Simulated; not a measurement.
CuSi47C47: results and run times by method

The system is a supercell of composition CuSi47C47 with a charge of −2 per cell. A run at the HSE06 level (95 atoms, 1×1×1 shifted k mesh) needed 12 min, on 8 threads of an Arm Neoverse V2, building on an earlier run.

Cell: 95 atoms, edges of 10.718, 10.718 and 10.129 Å, angles of 90°, 90° and 120°, 10.61 Å³ per atom. Single points with forces, run with an electronic-structure code. Settings: spin-polarised; total moment held. Each one ran with 8 threads of an Arm Neoverse V2.

Method  Basis                         k mesh         Gap (eV)  Largest force (eV/Å)  Net moment (μB)  Wall time  Notes
PBE     PAW (an earlier set), 420 eV  2×2×2 shifted  0.31      0.071                 1.00             2.3 min    started from an earlier run; also populations, field gradients and analysis of states
r²SCAN  PAW (an earlier set), 500 eV  1×1×1 shifted  0.66      0.179                 1.00             81 s
HSE06   PAW (an earlier set), 420 eV  1×1×1 shifted  –         0.321                 –                12 min     started from an earlier run; also populations, field gradients and analysis of states

No ratio to PBE is drawn for r²SCAN or HSE06, since the runs differ in settings. At one k point in this cell, the results of HSE06 may be off.

The HSE06 run was launched with:
    dft run input.yaml --threads 8 --pin off --max-ram 18841MiB --backend cpu --events-out ev --progress --plain --runs-dir out

Each time is the wall time of a single run on a host shared with other jobs, which makes it rough. The times of the program are those of a development build of December 2026. With spin, its times can include a search for a lower state. Gaps lie between the cell's highest filled and lowest empty level on the k mesh. Results belong to these settings; their convergence is not shown here.
